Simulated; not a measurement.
C3H6OSeSi at 3 levels of theory: results, times and hardware

C3H6OSeSi (SMILES C#C[SiH]([SeH])OC) has 12 atoms, and is taken here as neutral and with spin multiplicity 1. A run at the CCSD(T)/def2-SVP level (136 basis functions) needed 20 s, on 4 threads of an Arm Neoverse V1. Every run below took under a minute.

Neighbour distances include: Si–Se 2.30 Å, Si–O 1.67 Å, Si–C 1.84 Å, C–O 1.42 Å. Single points, computed with an electronic-structure code. Hardware for each run: 4 threads of an Arm Neoverse V1.

Method   Basis                       Energy (hartree)  Correlation energy (hartree)  Wall time  Notes
MP2      def2-TZVPP (298 functions)  −2881.94240       −1.10491                      7.5 s      18 frozen orbitals
CCSD(T)  def2-SVP (136 functions)    −2881.19022       −0.98306                      20 s       18 frozen orbitals

No ratio is drawn from the two times, since the runs differ in settings.

Another geometry was used too. Neighbour distances include: Si–Se 2.28 Å, Si–O 1.62 Å, Si–C 1.85 Å, C–O 1.40 Å. Single point, computed with an electronic-structure code. Settings: def2-SVP (136 functions); no search from other starts. r²SCAN-D4 took 1.7 s on 4 threads of an Arm Neoverse V1. Result: energy −2883.51484 hartree.

The CCSD(T)/def2-SVP run was launched with:
    dft run input.yaml --threads 4 --pin off --max-ram 7830MiB --events-out events.jsonl --progress --plain --runs-dir runs

Each time is the wall time of a single run on a shared host, where other jobs can slow it. The program was a development build of December 2026, and later builds may differ in speed. Unless noted, its times include a search for a lower state from other starts. Results belong to these settings; their convergence is not shown here.
